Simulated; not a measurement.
# Mg31AlS32: results and run times by method

The system is a supercell of composition Mg31AlS32 with a charge of +1 per cell. A run at the HSE06 level (64 atoms, 1×1×1 shifted k mesh) finished in 14 s, on one NVIDIA GB200 GPU and 8 threads of an Arm Neoverse V2.

Cell: 64 atoms, edges of 10.364 Å, angles of 90°, 17.39 Å³ per atom. Single point with forces, populations and analysis of states, computed with an electronic-structure code. Settings: plane waves to 420 eV with PAW; a 1×1×1 shifted k mesh; no spin polarisation; symmetry off. HSE06 took 14 s on one NVIDIA GB200 GPU and 8 threads of an Arm Neoverse V2. Result: gap 3.92 eV, largest force 0.059 eV/Å.

Starting cell: 64 atoms, edges of 10.364 Å, angles of 90°, 17.39 Å³ per atom. Its atoms' positions may differ from those above. Relaxation of the atoms, run with an electronic-structure code. Further output: populations. Settings: plane waves to 420 eV with PAW; a 1×1×1 shifted k mesh; no spin polarisation; symmetry off. PBEsol took 3.5 s on one NVIDIA GB200 GPU and 8 threads of an Arm Neoverse V2. Result: gap 2.84 eV.

The HSE06 run was launched with `dft run in.yaml --threads 8 --pin off --max-ram 118750MiB --runs-dir r --events-out ev --progress --plain --backend cuda --devices 0, --max-vram 170GiB`.

Times are wall-clock times, each measured once on a host shared with other jobs, which makes it rough. Other jobs may have used the GPU too. The program was a development build of December 2026, and later builds may differ in speed. Gaps lie between the cell's highest filled and lowest empty level on the k mesh. Results belong to these settings; their convergence is not shown here.
